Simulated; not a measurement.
# The cost of calculations on TiH3O3Cl

TiH3O3Cl has 8 atoms, and is taken here with a charge of +1 and with spin multiplicity 2. A run at the PBE0/def2-TZVPD level (241 basis functions) needed 33 s, on 2 threads of an Intel Xeon 6975P-C (Granite Rapids). Every run below took under five minutes.

Neighbour distances: Ti–Cl 2.22 Å, Ti–O 1.76 to 1.77 Å, O–H 0.96 Å. Single point, run with an electronic-structure code. Settings: def2-TZVPD (241 functions); unrestricted. PBE0 took 33 s on 2 threads of an Intel Xeon 6975P-C (Granite Rapids). Result: energy −1536.50871 hartree.

Another geometry was used too. Neighbour distances: Ti–Cl 1.91 Å, Ti–O 1.83 to 1.94 Å, O–H 0.86 to 1.02 Å. The geometry need not be a minimum. Single point with forces, computed with an electronic-structure code. Settings: cc-pVTZ (234 functions); unrestricted. ωB97X-V took 75 s on 4 threads of an Arm Neoverse V1. Result: energy −1536.77267 hartree.

The PBE0/def2-TZVPD run was launched with `dft run input.yaml --threads 2 --pin off --max-ram 5220MiB --events-out events.jsonl --progress --plain --runs-dir runs`.

Times are wall-clock times, each measured once on a shared host, where other jobs can slow it. The program was a development build of December 2026, and later builds may differ in speed. Unless noted, its times include a search for a lower state from other starts. The results hold for the settings shown, and need not be converged.
